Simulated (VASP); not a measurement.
# How long does r²SCAN take for LiZnBO3?

The system is a periodic cell of composition LiZnBO3. A run at the r²SCAN level (24 atoms, 5×5×2 k mesh) needed 15 min in VASP, on one NVIDIA H100 GPU and 4 MPI ranks on an AMD EPYC 7R13 (Zen 3).

Cell: 24 atoms, space group P1, edges of 5.063, 5.065 and 11.503 Å, angles of 90°, 89.4° and 60°, 10.65 Å³ per atom. Single points with forces, stress and field gradients, run with VASP 6.6.1. Settings: no spin polarisation. Each run used one NVIDIA H100 GPU and 4 MPI ranks on an AMD EPYC 7R13 (Zen 3).
- PBEsol (plane waves to 650 eV with PAW (B, Li_sv, O, Zn); 5×5×2 shifted mesh): 6.7 min; gap 3.13 eV, pressure −5.0 GPa, largest force 0.280 eV/Å
- r²SCAN (plane waves to 720 eV with PAW (B, Li_sv, O, Zn); 5×5×2 mesh): 15 min; gap 3.51 eV, pressure −5.6 GPa, largest force 0.457 eV/Å

No cost ratio is given, since the runs differ in settings. The time of r²SCAN includes a first step with PBE, which took 6.7 min. A busy host probably lengthened the runs of PBEsol and r²SCAN.

Each step of the r²SCAN run was launched with `mpirun -np 4 vasp_std > vasp.out`.

Each time is the wall time of a single run on a shared host, where other jobs can slow it. Other jobs may have used the GPU too. Gaps are read on the k mesh, which can miss the band edges. The results hold for the settings shown, and need not be converged.
